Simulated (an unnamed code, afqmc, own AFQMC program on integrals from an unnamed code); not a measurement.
# Timings for HO: PBE, CCSDT(Q) and more

HO has 2 atoms, and is taken here with a charge of −1 and with spin multiplicity 5, which need not be its ground state. A run at the CCSDT(Q)/aug-cc-pVTZ level (69 basis functions) took 62 s in the unnamed code, on 1 thread of an Intel Xeon at 2.8 GHz.

Neighbour distances: O–H 1.01 Å. Single points, computed with the unnamed code.

| Method | Basis | Energy (hartree) | Correlation energy (hartree) | Wall time | Hardware | Notes |
| --- | --- | --- | --- | --- | --- | --- |
| PBE | aug-cc-pVTZ (69 functions) | −75.36218 | – | 2.1 s | 1 thread, Intel Xeon at 2.8 GHz | unrestricted |
| r²SCAN | aug-cc-pVTZ (69 functions) | −75.40854 | – | 5.5 s | 1 thread, Intel Xeon at 2.8 GHz | unrestricted |
| HF | aug-cc-pVTZ (69 functions) | −75.13788 | – | 1.4 s | 1 thread, Intel Xeon at 2.8 GHz | unrestricted |
| B3LYP | aug-cc-pVTZ (69 functions) | −75.44446 | – | 1.5 s | 1 thread, Intel Xeon at 2.8 GHz | unrestricted |
| PBE0 | aug-cc-pVTZ (69 functions) | −75.36885 | – | 1.5 s | 1 thread, Intel Xeon at 2.8 GHz | unrestricted |
| ωB97M-V | aug-cc-pVTZ (69 functions) | −75.41158 | – | 5.5 s | 1 thread, Intel Xeon at 2.8 GHz | unrestricted |
| PBE-QIDH | aug-cc-pVTZ (69 functions) | −75.35552 | – | 2.7 s | 1 thread, Intel Xeon at 2.8 GHz | 1 frozen orbital; unrestricted |
| RPA@PBE | aug-cc-pVTZ (69 functions) | −75.43958 | −0.31154 | 7.5 s | 1 thread, Intel Xeon at 2.8 GHz | 1 frozen orbital; unrestricted |
| SC-NEVPT2(8,11) | aug-cc-pVTZ (69 functions) | −75.29863 | – | 20 s | 1 thread, Intel Xeon at 2.8 GHz | frozen core; restricted open-shell |
| CCSD(T) | aug-cc-pVTZ (69 functions) | −75.31777 | −0.17990 | 9.5 s | 1 thread, Intel Xeon at 2.8 GHz | 1 frozen orbital; unrestricted |
| CCSD(T) | def2-QZVPPD (99 functions) | −75.32945 | −0.19077 | 13 s | 1 × NVIDIA H100 + 1 thread, AMD EPYC 7R13 (Zen 3) | 1 frozen orbital; unrestricted |
| CCSDT | aug-cc-pVDZ (32 functions) | −75.23536 | −0.15177 | 3.8 s | 1 thread, Intel Xeon at 2.8 GHz | 1 frozen orbital; restricted open-shell |
| CCSDT(Q) | aug-cc-pVTZ (69 functions) | −75.31833 | −0.18046 | 62 s | 1 thread, Intel Xeon at 2.8 GHz | 1 frozen orbital; unrestricted |

No ratio to PBE/aug-cc-pVTZ is drawn for the higher levels, because of different hardware or settings or searches for a lower state. The highest filled level lies above zero in at least one run, where the extra charge is then held only by the finite basis. CCSDT(Q)/aug-cc-pVTZ lies 0.56 millihartree below CCSD(T)/aug-cc-pVTZ.

The geometry is the same as above. Single point, computed with afqmc (an in-house AFQMC program). Settings: aug-cc-pVDZ (32 functions); unrestricted; 8 correlated electrons; integrals made beforehand. AFQMC/CISD (phaseless, with the CISD trial state; statistical error 0.21 millihartree) result: energy −75.23551 hartree.

The CCSDT(Q)/aug-cc-pVTZ run was launched with `dft run in.yaml --threads 1 --pin off --events-out ev --progress --plain --max-ram 2393MiB`.

Times are wall-clock times, each measured once on a host shared with other jobs, which makes it rough. Other jobs may have used the GPU too. The unnamed code was a development build of December 2026, and later builds may differ in speed. Unless noted, its times include a search for a lower state from other starts. Results belong to these settings; their convergence is not shown here.
